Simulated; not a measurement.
# How long does CCSD(T) take for C3H9BO?

C3H9BO has 14 atoms, and is taken here as neutral and with spin multiplicity 1. A run at the CCSD(T)/def2-TZVPP level (281 basis functions) needed 4.2 min, on 4 threads of an Arm Neoverse V2.

Neighbour distances include: C–O 1.48 Å, B–O 1.76 Å, C–C 1.51 to 1.52 Å, B–C 1.62 Å. Single points, run with an electronic-structure code. Each run used 4 threads of an Arm Neoverse V2.

| Method | Basis | Energy (hartree) | Correlation energy (hartree) | HOMO–LUMO gap (eV) | Dipole (D) | Wall time | Notes |
| --- | --- | --- | --- | --- | --- | --- | --- |
| PBE-D4 | def2-TZVPP (281 functions) | −219.57490 | – | 5.40 | 3.14 | 3.1 s | also forces |
| r²SCAN-D4 | def2-TZVPP (281 functions) | −219.73222 | – | 6.24 | 3.15 | 5.5 s | also forces |
| PBE0-D4 | def2-TZVPP (281 functions) | −219.60512 | – | 7.65 | – | 3.3 s |  |
| ωB97M-V | def2-TZVPP (281 functions) | −219.75307 | – | 11.48 | 3.16 | 13 s | also forces |
| ωB97X-V | def2-TZVPP (281 functions) | −219.80154 | – | 12.04 | – | 8.5 s |  |
| B2PLYP | def2-TZVPP (281 functions) | −219.66857 | – | – | – | 6.5 s | 5 frozen orbitals |
| MP2 | def2-QZVPP (555 functions) | −219.38760 | −0.93929 | – | – | 34 s | 5 frozen orbitals |
| CCSD(T) | def2-TZVPP (281 functions) | −219.40238 | −0.96421 | – | – | 4.2 min | 5 frozen orbitals |

At the same numerical settings on the same kind of machine, r²SCAN-D4/def2-TZVPP took about 1.8 times as long as PBE-D4/def2-TZVPP, and ωB97M-V/def2-TZVPP about 4.1 times. No ratio to PBE-D4/def2-TZVPP is drawn for the other higher levels, since the runs differ in settings.

The CCSD(T)/def2-TZVPP run was launched with `dft run in.yaml --threads 4 --pin off --events-out ev --progress --plain --max-ram 10444MiB`.

Each time is the wall time of a single run on a shared host, where other jobs can slow it. The program was a development build of December 2026, and later builds may differ in speed. Unless noted, its times include a search for a lower state from other starts. Results belong to these settings; their convergence is not shown here.
